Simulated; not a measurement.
What PBE and MP2 cost for C6H2O6W

C6H2O6W has 15 atoms, and is taken here as neutral and with spin multiplicity 1. A run at the MP2/def2-SVP level (210 basis functions) needed 4.3 s, on 4 threads of an Arm Neoverse V2, building on an earlier run. Every run below took under a minute.

Neighbour distances: W–C 2.06 to 2.10 Å, C–O 1.14 to 1.32 Å, O–H 0.97 Å, C–H 1.11 Å. Single points, run with an electronic-structure code. Settings: no search from other starts; core potential; started from an earlier run. Hardware for each run: 4 threads of an Arm Neoverse V2.

Method     Basis                      Energy (hartree)  Correlation energy (hartree)  HOMO–LUMO gap (eV)  Dipole (D)  Wall time  Notes
PBE-D4     def2-TZVP (424 functions)  −748.01113        –                             2.28                –           6.5 s
B97M-V     def2-TZVP (424 functions)  −748.53230        –                             2.49                –           29 s
r²SCAN-D4  def2-TZVP (424 functions)  −748.37241        –                             2.52                –           13 s
BHLYP-D4   def2-TZVP (424 functions)  −748.15210        –                             5.62                –           16 s
PBE0-D4    def2-TZVP (424 functions)  −747.90861        –                             3.94                4.48        22 s       also forces
MP2        def2-SVP (210 functions)   −745.67668        −2.25120                      –                   –           4.3 s      12 frozen orbitals

No ratio to PBE-D4/def2-TZVP is drawn for the higher levels, because of different settings or a start from an earlier run.

The MP2/def2-SVP run was launched with:
    dft run in.yaml --threads 4 --pin off --events-out ev --progress --plain --max-ram 6963MiB

Times are wall-clock times, each measured once on a shared host, where other jobs can slow it. The times of the program are those of a development build of December 2026. Results belong to these settings; their convergence is not shown here.
